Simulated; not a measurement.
# How long does PBE0 take for AlHIF?

AlHIF has 4 atoms, and is taken here as neutral and with spin multiplicity 1. A geometry optimisation at the PBE0-D4/def2-TZVP level (124 basis functions) took 18 s, on 2 threads of an Arm Neoverse V1. Every run below took under a minute.

Neighbour distances at the start: Al–I 2.74 Å, Al–F 2.18 Å, F–H 0.99 Å. Geometry optimisation, run with an electronic-structure code. Settings: def2-TZVP (124 functions); core potential. PBE0-D4 took 18 s on 2 threads of an Arm Neoverse V1. Result: energy −640.49238 hartree, dipole 1.06 D.

Neighbour distances at the start: Al–I 2.45 Å, Al–F 1.64 Å, F–H 0.91 Å. Geometry optimisation, run with an electronic-structure code. Settings: def2-SVP (63 functions); core potential. PBE-D4 took 17 s on 2 threads of an Arm Neoverse V1. Result: energy −640.22497 hartree, dipole 1.34 D.

The PBE0-D4/def2-TZVP run was launched with `dft run in.yaml --threads 2 --pin off --events-out ev --progress --plain --max-ram 4352MiB`.

Times are wall-clock times, each measured once on a shared host, where other jobs can slow it. The times of the program are those of a development build of December 2026. Unless noted, its times include a search for a lower state from other starts. Results belong to these settings; their convergence is not shown here.
